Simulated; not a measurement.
CH4Cl2FIn: results and run times by method

CH4Cl2FIn has 9 atoms, and is taken here as neutral and with spin multiplicity 1. A geometry optimisation at the PBE0-D4/def2-SVP level (110 basis functions) took 35 s, on 2 threads of an Arm Neoverse V1. Every run below took under a minute.

Neighbour distances at the start: In–Cl 2.34 to 2.42 Å, In–C 2.13 Å, F–H 0.93 Å, C–H 1.10 Å. No bond of normal length joins CH3Cl2In and HF, which come within 2.56 Å. Geometry optimisation, computed with an electronic-structure code. Settings: def2-SVP (110 functions); core potential. PBE0-D4 took 35 s on 2 threads of an Arm Neoverse V1. Result: energy −1250.16916 hartree, dipole 3.22 D.

Neighbour distances at the start: In–Cl 2.37 to 2.43 Å, In–C 2.16 Å, F–H 0.94 Å, C–H 1.10 to 1.11 Å. No bond of normal length joins CH3Cl2In and HF, which come within 2.56 Å. Geometry optimisation, computed with an electronic-structure code. Settings: def2-SVP (110 functions); core potential. PBE took 12 s on 4 threads of an Arm Neoverse V1. Result: energy −1250.07475 hartree, dipole 3.22 D.

The PBE0-D4 run was launched with:
    dft run input.yaml --threads 2 --pin off --max-ram 3072MiB --backend cpu --events-out ev --progress --plain --runs-dir out

Each time is the wall time of a single run on a host shared with other jobs, which makes it rough. The program was a development build of December 2026, and later builds may differ in speed. Unless noted, its times include a search for a lower state from other starts. The results hold for the settings shown, and need not be converged.
